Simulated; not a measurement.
# C8H20O2Si at 3 levels of theory: results, times and hardware

C8H20O2Si has 31 atoms, and is taken here as neutral and with spin multiplicity 3, which need not be its ground state. A run at the PBE0-D4/def2-TZVP level (467 basis functions) took 7.5 s, on one NVIDIA H100 GPU and 2 threads of an AMD EPYC 7R13 (Zen 3). Every run below took under a minute.

Neighbour distances include: Si–O 1.66 to 1.67 Å, Si–C 1.87 Å, C–O 1.42 to 1.43 Å, C–C 1.52 Å. Single points, computed with an electronic-structure code. Settings: def2-TZVP (467 functions); unrestricted; no search from other starts; density fitting. Each one ran with one NVIDIA H100 GPU and 2 threads of an AMD EPYC 7R13 (Zen 3).
- PBE-D4 (started from an earlier run): 10 s; energy −756.17418 hartree
- r²SCAN-D4 (started from an earlier run): 9.5 s; energy −756.60839 hartree
- PBE0-D4: 7.5 s; energy −756.23044 hartree

No ratio to PBE-D4 is drawn for r²SCAN-D4 or PBE0-D4, because of different settings or a start from an earlier run.

The PBE0-D4 run was launched with `dft run in.yaml --threads 2 --pin off --events-out ev --progress --plain --max-ram 32768MiB --backend cuda --devices 0, --max-vram 18GiB`.

Each time is the wall time of a single run on a shared host, where other jobs can slow it. Other jobs may have used the GPU too. The program was a development build of December 2026, and later builds may differ in speed. The results hold for the settings shown, and need not be converged.
